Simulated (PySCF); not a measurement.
# Timings for C4H8F: r²SCAN, MP2 and more

C4H8F (SMILES CC(C)[CH-]F) has 13 atoms, and is taken here with a charge of −1 and with spin multiplicity 1. A run at the MP2/6-31+G* level (106 basis functions) needed 35 s in PySCF, on 1 thread of an Intel Xeon at 2.7 GHz. Every run below took under five minutes.

Neighbour distances: C–F 1.51 Å, C–C 1.53 to 1.54 Å, C–H 1.09 to 1.13 Å. Single points, computed with PySCF 2.14.0. Hardware for each run: 1 thread of an Intel Xeon at 2.7 GHz.

| Method | Basis | Energy (hartree) | Correlation energy (hartree) | HOMO–LUMO gap (eV) | Wall time | Notes |
| --- | --- | --- | --- | --- | --- | --- |
| r²SCAN | 6-31+G* (106 functions) | −256.88162 | – | 2.18 | 2.1 min | also forces |
| HF | def2-SVP (110 functions) | −255.26776 | – | 10.50 | 17 s | also forces |
| B3LYP | 6-31G* (91 functions) | −256.99309 | – | 4.72 | 47 s | Cartesian functions; also forces |
| PBE0 | def2-SVP (110 functions) | −256.52250 | – | 4.46 | 77 s | also forces |
| B2PLYP | 3-21G (61 functions) | −255.22997 | – | – | 21 s | 5 frozen orbitals |
| MP2 | 6-31+G* (106 functions) | −256.19598 | −0.71800 | – | 35 s | 5 frozen orbitals; also forces |

With matching settings and hardware, MP2/6-31+G* took about 0.27 times as long as r²SCAN/6-31+G*. A ratio under one can come from fewer iterations or a quieter host. No ratio to r²SCAN/6-31+G* is drawn for B3LYP/6-31G*, PBE0/def2-SVP or B2PLYP/3-21G, since the runs differ in settings. The highest filled level lies above zero in at least one run, where the extra charge is then held only by the finite basis.

The MP2/6-31+G* run was launched with `OMP_NUM_THREADS=1 python run.py`.

Each time is the wall time of a single run on a shared host, where other jobs can slow it. Results belong to these settings; their convergence is not shown here.
